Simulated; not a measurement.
# How long does CCSD(T) take for C2HBGe?

C2HBGe (SMILES [BH]1[C]2=[C]=[Ge]12) has 5 atoms, and is taken here as neutral and with spin multiplicity 1. A run at the CCSD(T)/def2-TZVPP level (155 basis functions) took 1.9 min, on 1 thread of an AMD EPYC (Zen 3). Every run below took under five minutes.

Neighbour distances include: Ge–C 2.08 to 2.16 Å, B–Ge 2.17 Å, C–C 1.31 Å, B–C 1.46 Å. Single points, run with an electronic-structure code. Each run used 1 thread of an AMD EPYC (Zen 3).

| Method | Basis | Energy (hartree) | Correlation energy (hartree) | HOMO–LUMO gap (eV) | Dipole (D) | Wall time | Notes |
| --- | --- | --- | --- | --- | --- | --- | --- |
| PBE0 | def2-TZVPD (174 functions) | −2178.16643 | – | 3.78 | 3.08 | 16 s | also forces |
| CCSD(T) | def2-TZVPP (155 functions) | −2176.92125 | −0.65159 | – | – | 1.9 min | 12 frozen orbitals |

No cost ratio is given, since the runs differ in settings.

Another geometry was used too. Neighbour distances include: Ge–C 2.09 to 2.10 Å, B–Ge 2.18 Å, C–C 1.31 Å, B–C 1.44 Å. Single point, computed with an electronic-structure code. Settings: def2-SVP (79 functions); no search from other starts. r²SCAN-D4 took 4.5 s on 1 thread of an AMD EPYC (Zen 3). Result: energy −2178.11201 hartree.

The CCSD(T)/def2-TZVPP run was launched with `dft run input.yaml --threads 1 --pin off --max-ram 2610MiB --events-out events.jsonl --progress --plain --runs-dir runs`.

Each time is the wall time of a single run on a shared host, where other jobs can slow it. The program was a development build of December 2026, and later builds may differ in speed. Unless noted, its times include a search for a lower state from other starts. Results belong to these settings; their convergence is not shown here.
